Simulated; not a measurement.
The cost of calculations on Ag2HgGeTe4

The system is a crystal of composition Ag2HgGeTe4. A run at the r²SCAN level (8 atoms, 6×6×6 k mesh) finished in 89 s, on 2 threads of an Arm Neoverse V1.

Cell: 8 atoms, space group I-42m, edges of 7.788 Å, angles of 131.7°, 131.7° and 70.8°, 32.29 Å³ per atom. Single points with forces, stress and bands on a path, run with an electronic-structure code. Settings: a 6×6×6 k mesh; no spin polarisation. Hardware for each run: 2 threads of an Arm Neoverse V1.

Method  Basis        Gap (eV)  Pressure (GPa)  Largest force (eV/Å)  Wall time
PBE     PAW, 420 eV  none      1.3             0.169                 47 s
r²SCAN  PAW, 500 eV  none      0.0             0.002                 89 s

No ratio is drawn from the two times, since the runs differ in settings.

Starting cell: 8 atoms, space group I-42m, edges of 7.679 Å, angles of 131.3°, 131.3° and 71.3°, 31.25 Å³ per atom. Relaxation of cell and atoms, run with an electronic-structure code. Settings: plane waves to 500 eV with PAW; a 6×6×6 k mesh; no spin polarisation. r²SCAN+rVV10 took 3.3 min on 4 threads of an Arm Neoverse V2. Result: relaxed volume 31.65 Å³/atom, no gap.

The r²SCAN run was launched with:
    dft run input.yaml --threads 2 --pin off --max-ram 3686MiB --backend cpu --events-out ev --progress --plain --runs-dir out

Each time is the wall time of a single run on a shared host, where other jobs can slow it. The times of the program are those of a development build of December 2026. Results belong to these settings; their convergence is not shown here.
